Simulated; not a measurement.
C18H20Cl2: results and run times by method

C18H20Cl2 (SMILES CCC(CC(C)c1ccc(Cl)cc1)c1ccc(Cl)cc1) has 40 atoms, and is taken here as neutral and with spin multiplicity 3, which need not be its ground state. A run at the PBE0-D4/def2-TZVP level (752 basis functions) finished in 13 s, on one NVIDIA H100 GPU and 2 threads of an AMD EPYC 7R13 (Zen 3).

Neighbour distances: C–Cl 1.74 Å, C–C 1.40 to 1.54 Å, C–H 1.09 to 1.11 Å. Single points, run with an electronic-structure code. Settings: def2-TZVP (752 functions); unrestricted; no search from other starts; density fitting. Each one ran with one NVIDIA H100 GPU and 2 threads of an AMD EPYC 7R13 (Zen 3).

Method   Energy (hartree)  Wall time  Notes
PBE-D4   −1617.25272       6.5 s      started from an earlier run
PBE0-D4  −1617.40471       13 s

No cost ratio is given, since the runs differ in settings.

The PBE0-D4 run was launched with:
    dft run in.yaml --threads 2 --pin off --events-out ev --progress --plain --max-ram 31744MiB --backend cuda --devices 0, --max-vram 18GiB

Each time is the wall time of a single run on a shared host, where other jobs can slow it. Other jobs may have used the GPU too. The program was a development build of December 2026, and later builds may differ in speed. The results hold for the settings shown, and need not be converged.
